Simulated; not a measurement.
# What HF and r²SCAN cost for GaAlSiH4O

GaAlSiH4O has 8 atoms, and is taken here as neutral and with spin multiplicity 1. A run at the r²SCAN-D4/def2-SVP level (102 basis functions) needed 1.1 s, on 2 threads of an Intel Xeon 6975P-C (Granite Rapids). Every run below took under ten seconds.

Neighbour distances include: Ga–O 1.89 Å, Al–Si 2.50 Å, Si–O 1.59 Å, Si–H 1.50 Å. Single points, computed with an electronic-structure code. Hardware for each run: 2 threads of an Intel Xeon 6975P-C (Granite Rapids).

| Method | Basis | Energy (hartree) | HOMO–LUMO gap (eV) | Wall time | Notes |
| --- | --- | --- | --- | --- | --- |
| r²SCAN-D4 | def2-SVP (102 functions) | −2533.82542 | 2.54 | 1.1 s | no search from other starts |
| HF | STO-3G (45 functions) | −2501.56699 | – | 0.75 s |  |

No ratio is drawn from the two times, since the runs differ in settings.

The r²SCAN-D4/def2-SVP run was launched with `dft run input.yaml --threads 2 --pin off --max-ram 4350MiB --events-out events.jsonl --progress --plain --runs-dir runs`.

Each time is the wall time of a single run on a host shared with other jobs, which makes it rough. The program was a development build of December 2026, and later builds may differ in speed. Unless noted, its times include a search for a lower state from other starts. Results belong to these settings; their convergence is not shown here.
